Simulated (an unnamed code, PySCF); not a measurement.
# What LDA and CCSD(T) cost for C3H2F6

C3H2F6 (SMILES FCC(F)(F)C(F)(F)F) has 11 atoms, and is taken here as neutral and with spin multiplicity 1. A run at the CCSD(T)/def2-TZVPP level (307 basis functions) finished in 37 s in the unnamed code, on one NVIDIA H100 GPU and 2 threads of an AMD EPYC 7R13 (Zen 3).

Neighbour distances: C–F 1.32 to 1.36 Å, C–C 1.52 to 1.54 Å, C–H 1.09 Å. Single points, computed with the unnamed code. Each run used one NVIDIA H100 GPU and 2 threads of an AMD EPYC 7R13 (Zen 3).

| Method | Basis | Energy (hartree) | Correlation energy (hartree) | HOMO–LUMO gap (eV) | Dipole (D) | Wall time | Notes |
| --- | --- | --- | --- | --- | --- | --- | --- |
| LDA | def2-TZVPP (307 functions) | −710.07478 | – | 7.98 | – | 8.5 s |  |
| revPBE-D4 | def2-TZVPP (307 functions) | −714.67782 | – | 8.16 | – | 7.5 s |  |
| B97M-V | def2-TZVPP (307 functions) | −714.68226 | – | 9.09 | – | 9.0 s |  |
| r²SCAN-D4 | def2-TZVPP (307 functions) | −714.59339 | – | 8.93 | 1.86 | 6.5 s | also forces |
| CAM-B3LYP-D4 | def2-TZVPP (307 functions) | −714.71644 | – | 13.60 | – | 5.5 s |  |
| HSE06-D4 | def2-TZVPP (307 functions) | −714.17210 | – | 10.26 | – | 5.5 s |  |
| PBE0-D4 | def2-TZVPP (307 functions) | −714.20209 | – | 11.05 | – | 6.5 s |  |
| PBE-QIDH | def2-TZVPP (307 functions) | −714.10654 | – | – | – | 11 s | 9 frozen orbitals |
| MP2 | def2-QZVPP (573 functions) | −713.88344 | −2.13880 | – | – | 9.5 s | 9 frozen orbitals |
| RPA@PBE | def2-TZVPP (307 functions) | −714.55136 | −2.95200 | – | – | 9.0 s | 9 frozen orbitals |
| CCSD(T) | def2-TZVPP (307 functions) | −713.75629 | −2.04208 | – | – | 37 s | 9 frozen orbitals |

No ratio to LDA/def2-TZVPP is drawn for the higher levels, because of different settings or a GPU on a shared host.

Another geometry was used too. Neighbour distances: C–F 1.33 to 1.36 Å, C–C 1.52 to 1.55 Å, C–H 1.09 Å. NMR calculations, run with PySCF 2.14.0 (with in-house routines). Settings: pcSseg-2 (352 functions); density fitting. Each one ran with 1 thread of an Arm Neoverse V2.

| Method | Mean C shielding (ppm) | Mean H shielding (ppm) | HOMO–LUMO gap (eV) |
| --- | --- | --- | --- |
| KT3 | 72.2 | 26.95 | 8.10 |
| B97-2 | 74.1 | 27.00 | 10.52 |

The CCSD(T)/def2-TZVPP run was launched with `dft run in.yaml --threads 2 --pin off --events-out ev --progress --plain --max-ram 32768MiB --backend cuda --devices 0, --max-vram 18GiB`.

Times are wall-clock times, each measured once on a shared host, where other jobs can slow it. Other jobs may have used the GPU too. The times of the unnamed code are those of a development build of December 2026. Unless noted, its times include a search for a lower state from other starts. The results hold for the settings shown, and need not be converged.
